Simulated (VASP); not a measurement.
# Timings for RbTbSe2: LDA and r²SCAN

The system is a crystal of composition RbTbSe2. A run at the r²SCAN level (4 atoms, 5×5×5 k mesh) took 2.2 h in VASP, with 1 MPI rank on an AMD EPYC (Zen 5).

Cell: 4 atoms, space group R-3m, edges of 8.113 Å, angles of 30.4°, 30.37 Å³ per atom. Single points with forces and stress, computed with VASP 6.6.1. Settings: a 5×5×5 k mesh.
- LDA (plane waves to 600 eV with PAW (Rb_sv, Se, Tb); no spin polarisation): 23 min with 1 MPI rank on an Intel Xeon; no gap, pressure −2.9 GPa, largest force 0.455 eV/Å
- r²SCAN (plane waves to 800 eV with PAW (Rb_sv, Se, Tb); spin-polarised; also populations): 2.2 h with 1 MPI rank on an AMD EPYC (Zen 5); gap 1.33 eV, pressure 0.7 GPa, largest force 0.110 eV/Å, net moment 6.00 μB

No cost ratio is given, since the runs differ in hardware and settings. The time of r²SCAN includes a first step with PBE, which took 56 min.

Each step of the r²SCAN run was launched with `mpirun -np 1 vasp_std > vasp.out`.

Times are wall-clock times, each measured once on a host shared with other jobs, which makes it rough. Gaps are read on the k mesh, which can miss the band edges. Some runs may not have reached the lowest state. The results hold for the settings shown, and need not be converged.
